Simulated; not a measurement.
# Ge5: results and run times by method

Ge5 has 5 atoms, and is taken here with a charge of −1 and with spin multiplicity 4, which need not be its ground state. A run at the MP2/def2-TZVPD level (270 basis functions) took 33 s, on 4 threads of an Arm Neoverse V2, building on an earlier run. Every run below took under a minute.

Neighbour distances: Ge–Ge 2.59 to 2.61 Å. Single points, run with an electronic-structure code. Settings: unrestricted; no search from other starts. Hardware for each run: 4 threads of an Arm Neoverse V2.

| Method | Basis | Energy (hartree) | Correlation energy (hartree) | Wall time | Notes |
| --- | --- | --- | --- | --- | --- |
| LDA | def2-TZVPD (270 functions) | −10369.41212 | – | 4.4 s | started from an earlier run |
| PBE-D4 | def2-TZVPD (270 functions) | −10383.60900 | – | 8.0 s | started from an earlier run |
| r²SCAN-D4 | def2-TZVPD (270 functions) | −10385.10669 | – | 21 s | started from an earlier run |
| HF | STO-3G (90 functions) | −10258.58600 | – | 1.8 s |  |
| PBE0-D4 | def2-TZVPD (270 functions) | −10383.85104 | – | 20 s | started from an earlier run |
| B2PLYP | def2-TZVPD (270 functions) | −10383.30484 | – | 29 s | 45 frozen orbitals; started from an earlier run |
| MP2 | def2-TZVPD (270 functions) | −10378.10728 | −1.20656 | 33 s | 45 frozen orbitals; started from an earlier run |

No ratio to PBE-D4/def2-TZVPD is drawn for the higher levels, because of a start from an earlier run. The highest filled level lies above zero in at least one run, where the extra charge is then held only by the finite basis.

The MP2/def2-TZVPD run was launched with `dft run in.yaml --threads 4 --pin off --events-out ev --progress --plain --max-ram 4787MiB`.

Each time is the wall time of a single run on a shared host, where other jobs can slow it. The program was a development build of December 2026, and later builds may differ in speed. Results belong to these settings; their convergence is not shown here.
